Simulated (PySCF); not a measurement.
# How long does G₀W₀@PBE0 take for GeNH2Br?

The system is GeNH2Br in a periodic box. A run at the G₀W₀@PBE0 level (5 atoms, 1×1×1 k mesh) finished in 37 s in PySCF, on 2 threads of an Intel Xeon at 2.7 GHz, building on an earlier run.

Cell: 5 atoms, edges of 13.000, 12.000 and 12.000 Å, angles of 90°. Single points, computed with PySCF 2.14.0. Settings: Gaussian basis 6-31g* (all-electron); a 1×1×1 k mesh; no spin polarisation; integrals read from an earlier run. Hardware for each run: 2 threads of an Intel Xeon at 2.7 GHz.
- RPA@PBE (19 frozen bands; time includes a second solve with a finite-size correction): 51 s; correlation energy −5.043 eV/atom
- G₀W₀@PBE0 (19 frozen bands): 37 s; gap 9.21 eV

No cost ratio is given, because of a start from an earlier run. The 9.21 eV of G₀W₀@PBE0 is a quasiparticle gap; its starting point has 5.57 eV.

The G₀W₀@PBE0 run was launched with `OMP_NUM_THREADS=2 python -u run.py > log`.

Each time is the wall time of a single run on a host shared with other jobs, which makes it rough. Gaps lie between the cell's highest filled and lowest empty level on the k mesh. The results hold for the settings shown, and need not be converged.
